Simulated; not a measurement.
# Timings for MgIn32P32: PBEsol and HSE06

The system is a supercell of composition MgIn32P32. A run at the HSE06 level (65 atoms, 1×1×1 shifted k mesh) needed 67 s, on one NVIDIA H100 GPU and 4 threads of an AMD EPYC 7R13 (Zen 3).

Cell: 65 atoms, edges of 11.756 Å, angles of 90°, 25.00 Å³ per atom. Single point with forces, populations and analysis of states, computed with an electronic-structure code. Settings: plane waves to 420 eV with PAW; a 1×1×1 shifted k mesh; no spin polarisation; symmetry off. HSE06 took 67 s on one NVIDIA H100 GPU and 4 threads of an AMD EPYC 7R13 (Zen 3). Result: gap 1.43 eV, largest force 0.072 eV/Å.

Starting cell: 65 atoms, edges of 11.756 Å, angles of 90°, 25.00 Å³ per atom. Its atoms' positions may differ from those above. Relaxation of the atoms, computed with an electronic-structure code. Further output: populations. Settings: plane waves to 420 eV with PAW; a 1×1×1 shifted k mesh; no spin polarisation; symmetry off. PBEsol took 14 s on one NVIDIA H100 GPU and 4 threads of an AMD EPYC 7R13 (Zen 3). Result: gap 0.63 eV.

The HSE06 run was launched with `dft run in.yaml --threads 4 --pin off --max-ram 42750MiB --runs-dir r --events-out ev --progress --plain --backend cuda --devices 0, --max-vram 37GiB`.

Each time is the wall time of a single run on a shared host, where other jobs can slow it. Other jobs may have used the GPU too. The program was a development build of December 2026, and later builds may differ in speed. Gaps lie between the cell's highest filled and lowest empty level on the k mesh. Results belong to these settings; their convergence is not shown here.
